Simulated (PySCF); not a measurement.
# C6H10 at 2 levels of theory: results, times and hardware

C6H10 (SMILES C=CC(C)C=C) has 16 atoms, and is taken here as neutral and with spin multiplicity 1. An NMR calculation at the PBE0/cc-pVDZ level (134 basis functions) finished in 13 s in PySCF, on 1 thread of an Arm Neoverse V2.

Neighbour distances: C–C 1.32 to 1.53 Å, C–H 1.08 to 1.10 Å. NMR calculations, run with PySCF 2.14.0 (with in-house routines). Settings: density fitting. Hardware for each run: 1 thread of an Arm Neoverse V2.
- BLYP (pcSseg-1, 152 functions; also field gradients): 37 s; mean C shielding 76.9 ppm, mean H shielding 27.93 ppm, HOMO–LUMO gap 5.16 eV
- PBE0 (cc-pVDZ, 134 functions; continuum solvent, acetonitrile): 13 s; mean C shielding 102.7 ppm, mean H shielding 27.73 ppm, HOMO–LUMO gap 7.39 eV

No cost ratio is given, since the runs differ in settings.

Times are wall-clock times, each measured once on a host shared with other jobs, which makes it rough. Results belong to these settings; their convergence is not shown here.
